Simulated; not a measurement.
# CH4LiSi at 2 levels of theory: results, times and hardware

CH4LiSi has 7 atoms, and is taken here as neutral and with spin multiplicity 2. A geometry optimisation at the PBE0-D4/def2-TZVP level (106 basis functions) took 31 s, on 2 threads of an Arm Neoverse V1. Every run below took under five minutes.

Neighbour distances at the start include: Si–C 1.79 Å, Li–Si 2.50 Å, Li–C 2.07 Å, C–H 1.11 to 1.13 Å. Geometry optimisation, run with an electronic-structure code. Settings: def2-TZVP (106 functions); unrestricted. PBE0-D4 took 31 s on 2 threads of an Arm Neoverse V1. Result: energy −337.25335 hartree, dipole 5.56 D.

Neighbour distances at the start include: Si–C 2.08 Å, Li–Si 2.49 Å, Li–C 1.79 Å, C–H 1.09 Å. Geometry optimisation, computed with an electronic-structure code. Settings: def2-SVP (61 functions); unrestricted. PBE-D4 took 79 s on 2 threads of an Arm Neoverse V1. Result: energy −337.06528 hartree, dipole 4.97 D.

The PBE0-D4/def2-TZVP run was launched with `dft run in.yaml --threads 2 --pin off --events-out ev --progress --plain --max-ram 4352MiB`.

Times are wall-clock times, each measured once on a shared host, where other jobs can slow it. The program was a development build of December 2026, and later builds may differ in speed. Unless noted, its times include a search for a lower state from other starts. Results belong to these settings; their convergence is not shown here.
